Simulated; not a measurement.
What PBE and RPA@PBE cost for PbSe2

PbSe2 has 3 atoms, and is taken here as neutral and with spin multiplicity 5, which need not be its ground state. A run at the RPA@PBE/def2-TZVP level (146 basis functions) took 4.4 s, on 4 threads of an AMD EPYC 7B13 (Zen 3), building on an earlier run. Every run below took under a minute.

Neighbour distances: Pb–Se 2.90 Å, Se–Se 2.66 Å. Single points, computed with an electronic-structure code. Settings: def2-TZVP (146 functions); unrestricted; no search from other starts; core potential; started from an earlier run. Each run used 4 threads of an AMD EPYC 7B13 (Zen 3).

Method     Energy (hartree)  Correlation energy (hartree)  Wall time  Notes
PBE-D4     −4995.26130       –                             2.8 s
revPBE-D4  −4995.63674       –                             2.8 s
r²SCAN-D4  −4996.00676       –                             12 s
BHLYP-D4   −4995.79747       –                             7.5 s
PBE0-D4    −4995.37090       –                             6.0 s
ωB97M-V    −4995.58620       –                             19 s
B2PLYP     −4994.94494       –                             8.0 s      22 frozen orbitals
MP2        −4992.37251       −0.85208                      5.5 s      22 frozen orbitals
RPA@PBE    −4992.67924       −1.25152                      4.4 s      22 frozen orbitals

No ratio to PBE-D4 is drawn for the higher levels, because of a start from an earlier run.

The RPA@PBE run was launched with:
    dft run in.yaml --threads 4 --pin off --events-out ev --progress --plain --max-ram 3916MiB

Times are wall-clock times, each measured once on a shared host, where other jobs can slow it. The program was a development build of December 2026, and later builds may differ in speed. The results hold for the settings shown, and need not be converged.
